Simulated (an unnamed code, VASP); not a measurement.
# ScTlH6: results and run times by method

The system is a crystal of composition ScTlH6. A relaxation of cell and atoms at the r²SCAN+rVV10 level (8 atoms, 6×6×6 k mesh) took 14 min in VASP, with 1 MPI rank on an AMD EPYC (Zen 5).

Starting cell: 8 atoms, space group R-3m, edges of 4.101 Å, angles of 95.8°, 8.48 Å³ per atom. Relaxation of cell and atoms, computed with VASP 6.6.1. Settings: plane waves to 550 eV with PAW (H, Sc_sv, Tl_d); a 6×6×6 k mesh; no spin polarisation. r²SCAN+rVV10 took 14 min with 1 MPI rank on an AMD EPYC (Zen 5). Result: relaxed volume 8.75 Å³/atom, no gap.

The time of r²SCAN+rVV10 includes a first relaxation with PBE, which took 2.3 min.

Starting cell: 8 atoms, space group R-3m, edges of 4.700 Å, angles of 98.3°, 12.53 Å³ per atom. Relaxation of cell and atoms, run with the unnamed code. Further output: fields on a grid. Settings: plane waves to 420 eV with PAW; a 6×6×6 k mesh; no spin polarisation. PBEsol result: relaxed volume 8.48 Å³/atom, no gap.

Each step of the r²SCAN+rVV10 run was launched with `mpirun -np 1 vasp_std > vasp.out`.

Times are wall-clock times, each measured once on a host shared with other jobs, which makes it rough. The unnamed code was a development build of December 2026. Results belong to these settings; their convergence is not shown here.
